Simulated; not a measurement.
# Timings for CH5ClO2Si: LDA, CCSD(T) and more

CH5ClO2Si (SMILES O[SiH2]C(O)Cl) has 10 atoms, and is taken here as neutral and with spin multiplicity 1. A run at the CCSD(T)/def2-TZVPP level (247 basis functions) took 2.6 min, on 4 threads of an Arm Neoverse V1. Every run below took under five minutes.

Neighbour distances include: C–Cl 1.84 Å, Si–O 1.64 Å, Si–C 1.90 Å, C–O 1.37 Å. Single points, run with an electronic-structure code. Hardware for each run: 4 threads of an Arm Neoverse V1.

| Method | Basis | Energy (hartree) | Correlation energy (hartree) | HOMO–LUMO gap (eV) | Dipole (D) | Wall time | Notes |
| --- | --- | --- | --- | --- | --- | --- | --- |
| LDA | def2-TZVPP (247 functions) | −937.30635 | – | 5.68 | – | 1.4 s |  |
| revPBE-D4 | def2-TZVPP (247 functions) | −941.21940 | – | 5.84 | – | 2.2 s |  |
| B97M-V | def2-TZVPP (247 functions) | −941.16203 | – | 6.45 | – | 9.5 s |  |
| r²SCAN-D4 | def2-TZVPP (247 functions) | −941.25314 | – | 6.43 | 1.65 | 5.5 s | also forces |
| BHLYP-D4 | def2-TZVPP (247 functions) | −941.31490 | – | 10.33 | – | 3.4 s |  |
| HSE06-D4 | def2-TZVPP (247 functions) | −940.90556 | – | 7.37 | – | 3.6 s |  |
| PBE0-D4 | def2-TZVPP (247 functions) | −940.92926 | – | 8.15 | – | 3.3 s |  |
| B2PLYP | def2-TZVPP (247 functions) | −941.02149 | – | – | – | 6.0 s | 13 frozen orbitals |
| MP2 | def2-QZVPP (461 functions) | −940.16141 | −1.04312 | – | – | 21 s | 13 frozen orbitals |
| RPA@PBE | def2-TZVPP (247 functions) | −940.57383 | −1.55212 | – | – | 5.5 s | 13 frozen orbitals |
| CCSD(T) | def2-TZVPP (247 functions) | −940.12998 | −1.04283 | – | – | 2.6 min | 13 frozen orbitals |

At the same numerical settings on the same kind of machine, B2PLYP/def2-TZVPP took about 4.5 times as long as LDA/def2-TZVPP, RPA@PBE/def2-TZVPP about 4.1 times and CCSD(T)/def2-TZVPP about 120 times. No ratio to LDA/def2-TZVPP is drawn for r²SCAN-D4/def2-TZVPP or MP2/def2-QZVPP, since the runs differ in settings.

The CCSD(T)/def2-TZVPP run was launched with `dft run in.yaml --threads 4 --pin off --events-out ev --progress --plain --max-ram 10444MiB`.

Times are wall-clock times, each measured once on a shared host, where other jobs can slow it. The times of the program are those of a development build of December 2026. Unless noted, its times include a search for a lower state from other starts. Results belong to these settings; their convergence is not shown here.
